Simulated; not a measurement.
# C3H5NO: results and run times by method

C3H5NO (SMILES N=CCC=O) has 10 atoms, and is taken here as neutral and with spin multiplicity 1. A run at the r²SCAN-D4/def2-SVP level (95 basis functions) took 1.2 s, on 2 threads of an Intel Xeon. Every run below took under ten seconds.

Neighbour distances include: C–O 1.20 Å, C–N 1.25 Å, C–C 1.50 to 1.51 Å, N–H 1.02 Å. Single points, run with an electronic-structure code. Each run used 2 threads of an Intel Xeon.
- r²SCAN-D4 (def2-SVP, 95 functions; no search from other starts): 1.2 s; energy −246.93683 hartree
- HF (STO-3G, 30 functions): 0.18 s; energy −242.62485 hartree

No cost ratio is given, since the runs differ in settings.

The r²SCAN-D4/def2-SVP run was launched with `dft run input.yaml --threads 2 --pin off --max-ram 4350MiB --events-out events.jsonl --progress --plain --runs-dir runs`.

Each time is the wall time of a single run on a host shared with other jobs, which makes it rough. The times of the program are those of a development build of December 2026. Unless noted, its times include a search for a lower state from other starts. The results hold for the settings shown, and need not be converged.
